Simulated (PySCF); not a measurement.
# CeH3S3 at 4 levels of theory: results, times and hardware

CeH3S3 has 7 atoms, and is taken here as neutral and with spin multiplicity 1. A run at the ωB97X level (102 basis functions) finished in 7.6 s in PySCF, on 2 threads of an Arm Neoverse V1, building on an earlier run.

Neighbour distances: Ce–S 2.70 Å, S–H 1.37 Å. Single points with forces, run with PySCF 2.14.0. Settings: Ce lcecp-1-SVP with ECP47, S def2-SVP, H def2-SVP (102 functions); density fitting; one f electron in the core, outside the multiplicity; started from an earlier run. Each one ran with 2 threads of an Arm Neoverse V1.

| Method | Energy (hartree) | HOMO–LUMO gap (eV) | Dipole (D) | Wall time |
| --- | --- | --- | --- | --- |
| BLYP | −1228.34873 | 2.86 | 2.13 | 5.9 s |
| revPBE | −1228.22099 | 3.11 | 2.15 | 5.7 s |
| M06-L | −1228.40730 | 3.95 | 2.39 | 8.0 s |
| ωB97X | −1228.38489 | 8.80 | 2.53 | 7.6 s |

No ratio to BLYP is drawn for M06-L or ωB97X, because of a start from an earlier run.

The ωB97X run was launched with `OMP_NUM_THREADS=2 python run.py`.

Each time is the wall time of a single run on a shared host, where other jobs can slow it. Results belong to these settings; their convergence is not shown here.
